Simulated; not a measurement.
# What PBE and CCSD(T) cost for SnHBr3

SnHBr3 has 5 atoms, and is taken here as neutral and with spin multiplicity 3, which need not be its ground state. A run at the CCSD(T)/def2-SVP level (127 basis functions) needed 3.0 min, on 2 threads of an Arm Neoverse V2. Every run below took under five minutes.

Neighbour distances: Sn–Br 2.47 Å, Sn–H 1.70 Å. Single points, run with an electronic-structure code. Settings: def2-TZVP (200 functions); unrestricted; no search from other starts; core potential. Hardware for each run: 4 threads of an Arm Neoverse V2.
- PBE-D4 (started from an earlier run): 20 s; energy −7936.21095 hartree
- r²SCAN-D4 (started from an earlier run): 51 s; energy −7937.39819 hartree
- PBE0-D4: 26 s; energy −7936.46764 hartree

No ratio to PBE-D4 is drawn for r²SCAN-D4 or PBE0-D4, because of different settings or a start from an earlier run.

Another geometry was used too. Neighbour distances: Sn–Br 2.57 Å, Sn–H 1.97 Å. Single points, computed with an electronic-structure code. Settings: unrestricted; core potential. Each run used 2 threads of an Arm Neoverse V2.
- MP2 (def2-TZVPP, 208 functions; 31 frozen orbitals): 20 s; energy −7932.34562 hartree, correlation energy −1.11982 hartree
- CCSD(T) (def2-SVP, 127 functions; 31 frozen orbitals): 3.0 min; energy −7931.07810 hartree, correlation energy −0.81246 hartree

No ratio is drawn from the two times, since the runs differ in settings.

The CCSD(T)/def2-SVP run was launched with `dft run input.yaml --threads 2 --pin off --max-ram 6090MiB --events-out events.jsonl --progress --plain --runs-dir runs`.

Times are wall-clock times, each measured once on a host shared with other jobs, which makes it rough. The times of the program are those of a development build of December 2026. Unless noted, its times include a search for a lower state from other starts. The results hold for the settings shown, and need not be converged.
